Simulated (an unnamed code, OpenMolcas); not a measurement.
# Timings for AlBH3Cl: PBE, CCSD(T) and more

AlBH3Cl has 6 atoms, and is taken here as neutral and with spin multiplicity 1. A run at the CCSD(T)/def2-TZVPP level (157 basis functions) needed 3.5 min in the unnamed code, on 2 threads of an Intel Xeon at 2.5 GHz.

Neighbour distances include: Al–Cl 2.67 Å, B–Cl 1.71 Å, Al–B 2.09 Å, Al–H 1.56 Å. Single points, computed with OpenMolcas 26.06. Each one ran with 1 thread of an Arm Neoverse V2.

| Method | Basis | Energy (hartree) | Correlation energy (hartree) | HOMO–LUMO gap (eV) | Dipole (D) | Notes |
| --- | --- | --- | --- | --- | --- | --- |
| SVWN5 | def2-SVP (65 functions) | −726.14434 | – | 1.96 | 1.34 | also forces |
| HF | def2-SVP (65 functions) | −727.56926 | – | 10.22 | 1.19 | also forces |
| B3LYP | 6-31G* (59 functions) | −729.24809 | – | 3.87 | 1.08 | Cartesian functions; also forces |
| PBE0 | def2-SVP (65 functions) | −728.69207 | – | 4.20 | 1.21 | also forces |
| CCSD | 6-31G** (65 functions) | −728.08817 | −0.31159 | – | – | 11 frozen orbitals |

Another geometry was used too. Neighbour distances include: Al–Cl 2.65 Å, B–Cl 1.71 Å, Al–B 2.11 Å, Al–H 1.62 to 1.66 Å. The geometry need not be a minimum. Single points with forces, run with the unnamed code. Settings: def2-TZVPP (157 functions). Each run used 2 threads of an Intel Xeon at 2.5 GHz.

| Method | Energy (hartree) | Correlation energy (hartree) | Dipole (D) | Wall time | Notes |
| --- | --- | --- | --- | --- | --- |
| PBE-D4 | −728.89587 | – | 1.27 | 7.6 s |  |
| r²SCAN-D4 | −729.18826 | – | 1.26 | 11 s |  |
| ωB97M-V | −729.20700 | – | 1.18 | 21 s |  |
| CCSD(T) | −728.26912 | −0.43338 | – | 3.5 min | 11 frozen orbitals |

At the same numerical settings on the same kind of machine, ωB97M-V took about 2.0 times as long as r²SCAN-D4, and CCSD(T) about 20 times.

The CCSD(T)/def2-TZVPP run was launched with `dft run in.yaml --threads 2 --pin off --events-out ev --progress --plain --max-ram 3481MiB`.

Each time is the wall time of a single run on a host shared with other jobs, which makes it rough. The unnamed code was a development build of December 2026, and later builds may differ in speed. Unless noted, its times include a search for a lower state from other starts. Results belong to these settings; their convergence is not shown here.
